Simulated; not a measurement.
# Timings for AlGeSiH3F: HF and r²SCAN

AlGeSiH3F has 7 atoms, and is taken here with a charge of +1 and with spin multiplicity 1. A run at the r²SCAN-D4/def2-SVP level (97 basis functions) took 1.8 s, on 1 thread of an Intel Xeon 6975P-C (Granite Rapids). Every run below took under ten seconds.

Neighbour distances include: Ge–Si 2.65 Å, Al–Ge 2.65 Å, Al–Si 2.49 Å, Al–F 1.62 Å. Single points, computed with an electronic-structure code. Each run used 1 thread of an Intel Xeon 6975P-C (Granite Rapids).
- r²SCAN-D4 (def2-SVP, 97 functions; no search from other starts): 1.8 s; energy −2709.67348 hartree, HOMO–LUMO gap 1.36 eV
- HF (STO-3G, 44 functions): 0.24 s; energy −2675.88490 hartree

No ratio is drawn from the two times, since the runs differ in settings.

The r²SCAN-D4/def2-SVP run was launched with `dft run input.yaml --threads 1 --pin off --max-ram 2610MiB --events-out events.jsonl --progress --plain --runs-dir runs`.

Each time is the wall time of a single run on a shared host, where other jobs can slow it. The program was a development build of December 2026, and later builds may differ in speed. Unless noted, its times include a search for a lower state from other starts. Results belong to these settings; their convergence is not shown here.
